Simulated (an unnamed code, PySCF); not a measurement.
Timings for C4H5BCl2S: OPBE, PBE0 and more

C4H5BCl2S (SMILES CC#CCSB(Cl)Cl) has 13 atoms, and is taken here as neutral and with spin multiplicity 1. An NMR calculation at the PBE0/pcSseg-1 level (182 basis functions) finished in 20 s in PySCF, on 1 thread of an Arm Neoverse V2.

Neighbour distances include: C–S 1.86 Å, B–Cl 1.73 Å, B–S 1.79 Å, C–C 1.20 to 1.44 Å. NMR calculations, computed with PySCF 2.14.0 (with in-house routines). Settings: pcSseg-1 (182 functions); density fitting. Each run used 1 thread of an Arm Neoverse V2.

Method  Mean C shielding (ppm)  Mean H shielding (ppm)  HOMO–LUMO gap (eV)  Wall time
OPBE    137.6                   28.95                   4.48                25 s
PBE0    135.7                   29.09                   6.44                20 s

On like hardware and at like settings, PBE0 took about 0.78 times as long as OPBE. A ratio under one can come from fewer iterations or a quieter host.

Neighbour distances include: C–S 1.86 Å, B–Cl 1.73 Å, B–S 1.79 Å, C–C 1.20 to 1.44 Å. Single point, run with the unnamed code. Settings: def2-SVP (149 functions); no search from other starts. r²SCAN-D4 result: energy −1498.19366 hartree.

The r²SCAN-D4/def2-SVP run was launched with:
    dft run input.yaml --threads 4 --pin off --max-ram 7830MiB --events-out events.jsonl --progress --plain --runs-dir runs

Times are wall-clock times, each measured once on a shared host, where other jobs can slow it. The unnamed code was a development build of December 2026. The results hold for the settings shown, and need not be converged.
